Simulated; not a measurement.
# CH6BrGa: results and run times by method

CH6BrGa has 9 atoms, and is taken here as neutral and with spin multiplicity 1. A geometry optimisation at the B3LYP-D4/def2-SVP level (108 basis functions) finished in 12 s, on 2 threads of an AMD EPYC 9R45 (Zen 5).

Neighbour distances at the start include: Ga–Br 2.39 Å, Ga–C 1.94 Å, Ga–H 1.55 Å, C–H 1.10 Å. No bond of normal length joins CH4BrGa and H2, which come within 2.52 Å. Geometry optimisation, computed with an electronic-structure code. Settings: def2-SVP (108 functions). CAM-B3LYP-D4 took 13 s on 4 threads of an Arm Neoverse V2. Result: energy −4540.37429 hartree, dipole 2.49 D.

Neighbour distances at the start include: Ga–Br 2.40 Å, Ga–C 1.96 Å, Ga–H 1.56 Å, C–H 1.10 Å. No bond of normal length joins CH4BrGa and H2, which come within 2.52 Å. Geometry optimisation, computed with an electronic-structure code. Settings: def2-SVP (108 functions). B3LYP-D4 took 12 s on 2 threads of an AMD EPYC 9R45 (Zen 5). Result: energy −4540.25155 hartree, dipole 2.52 D.

The B3LYP-D4 run was launched with `dft run input.yaml --threads 2 --pin off --max-ram 3072MiB --backend cpu --events-out ev --progress --plain --runs-dir out`.

Each time is the wall time of a single run on a host shared with other jobs, which makes it rough. The program was a development build of December 2026, and later builds may differ in speed. Unless noted, its times include a search for a lower state from other starts. The results hold for the settings shown, and need not be converged.
